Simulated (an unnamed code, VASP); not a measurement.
Sn8S8 at 3 levels of theory: results, times and hardware

The system is a slab of composition Sn8S8. A run at the HSE06 level (16 atoms, 2×4×1 k mesh) finished in 6.8 min in the unnamed code, on 4 threads of an AMD EPYC 7R43 (Zen 3).

Cell: 16 atoms, edges of 11.136, 3.988 and 22.363 Å, angles of 90°. Single point, run with the unnamed code. Settings: plane waves to 420 eV with PAW (an earlier set); a 2×4×1 k mesh; no spin polarisation. HSE06 took 6.8 min on 4 threads of an AMD EPYC 7R43 (Zen 3). Result: gap 1.53 eV.

Another structure of this composition, at the start: 16 atoms, edges of 3.958, 4.547 and 34.936 Å, angles of 90°. Relaxation of the atoms, computed with the unnamed code. Further output: fields on a grid. Settings: plane waves to 500 eV with PAW; a 7×6×1 k mesh; no spin polarisation. r²SCAN took 10 min on 2 threads of an Arm Neoverse V2. Result: gap 1.45 eV.

Another structure of this composition: 16 atoms, edges of 3.953, 4.187 and 34.362 Å, angles of 90°. Single point with forces, stress and fields on a grid, run with VASP 6.6.1. Settings: plane waves to 400 eV with PAW (S, Sn_d); a 7×7×1 k mesh; no spin polarisation; LDA. Result: gap 0.72 eV, largest force 0.031 eV/Å.

The HSE06 run was launched with:
    dft run input.yaml --threads 4 --pin off --max-ram 14336MiB --backend cpu --events-out ev --progress --plain --runs-dir out

Each time is the wall time of a single run on a host shared with other jobs, which makes it rough. The unnamed code was a development build of December 2026, and later builds may differ in speed. Gaps lie between the cell's highest filled and lowest empty level on the k mesh. Results belong to these settings; their convergence is not shown here.
